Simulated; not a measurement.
The cost of calculations on CH5BrSi

CH5BrSi (SMILES C[SiH2]Br) has 8 atoms, and is taken here as neutral and with spin multiplicity 3, which need not be its ground state. A run at the CCSD(T)/cc-pVDZ level (84 basis functions) finished in 1.9 min, on 1 thread of an Arm Neoverse V1. Every run below took under five minutes.

Neighbour distances: Si–Br 2.23 Å, Si–C 1.86 Å, Si–H 1.48 Å, C–H 1.09 Å. Single points, computed with an electronic-structure code. Settings: cc-pVDZ (84 functions); unrestricted. Hardware for each run: 1 thread of an Arm Neoverse V1.

Method    Energy (hartree)  Correlation energy (hartree)  Wall time  Notes
PBE       −2903.94273       –                             64 s
revPBE    −2904.24973       –                             44 s
r²SCAN    −2904.46969       –                             2.5 min
HF        −2901.89188       –                             17 s
B3LYP     −2904.58460       –                             51 s
HSE06     −2904.06039       –                             53 s
PBE0      −2904.06480       –                             51 s
B2PLYP    −2903.91337       –                             51 s       15 frozen orbitals
MP2       −2902.26117       −0.36929                      25 s       15 frozen orbitals
RPA@PBE0  −2902.46865       −0.60772                      67 s       15 frozen orbitals
CCSD(T)   −2902.32262       −0.43074                      1.9 min    15 frozen orbitals

No ratio to PBE is drawn for the higher levels, because of different settings or searches for a lower state. MP2 gives 86 % of the correlation energy of CCSD(T).

The CCSD(T) run was launched with:
    dft run run.yaml --threads 1 --pin off --max-ram 2610MiB --events-out events.jsonl --progress --plain --runs-dir runs

Times are wall-clock times, each measured once on a host shared with other jobs, which makes it rough. The program was a development build of December 2026, and later builds may differ in speed. Unless noted, its times include a search for a lower state from other starts. The results hold for the settings shown, and need not be converged.
